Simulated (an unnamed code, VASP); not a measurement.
# Ca31O31 at 3 levels of theory: results, times and hardware

The system is a supercell of composition Ca31O31. A run at the HSE06 level (62 atoms, 1×1×1 shifted k mesh) took 14 s in the unnamed code, on one NVIDIA GB200 GPU and 8 threads of an Arm Neoverse V2.

Cell: 62 atoms, edges of 9.535 Å, angles of 90°, 13.98 Å³ per atom. Single points with forces, populations and analysis of states, computed with the unnamed code. Settings: a 1×1×1 shifted k mesh; no spin polarisation; symmetry off. Each run used one NVIDIA GB200 GPU and 8 threads of an Arm Neoverse V2.

| Method | Basis | Gap (eV) | Largest force (eV/Å) | Wall time |
| --- | --- | --- | --- | --- |
| r²SCAN | PAW, 500 eV | 1.96 | 0.054 | 3.9 s |
| HSE06 | PAW, 420 eV | 2.96 | 0.069 | 14 s |

No ratio is drawn from the two times, since the runs differ in settings.

The cell is the same as above. Single points with forces and stress, computed with VASP 6.6.1. Settings: a 1×1×1 shifted k mesh; no spin polarisation; symmetry off.

| Method | Basis | Gap (eV) | Pressure (GPa) | Largest force (eV/Å) |
| --- | --- | --- | --- | --- |
| PBEsol | PAW (Ca_sv, O), 520 eV | 1.70 | 1.1 | 0.048 |
| r²SCAN | PAW (Ca_sv, O), 580 eV | 1.93 | 3.5 | 0.140 |

The HSE06 run was launched with `dft run in.yaml --threads 8 --pin off --max-ram 118750MiB --runs-dir r --events-out ev --progress --plain --backend cuda --devices 0, --max-vram 170GiB`.

Each time is the wall time of a single run on a shared host, where other jobs can slow it. Other jobs may have used the GPU too. The times of the unnamed code are those of a development build of December 2026. Gaps lie between the cell's highest filled and lowest empty level on the k mesh. The results hold for the settings shown, and need not be converged.
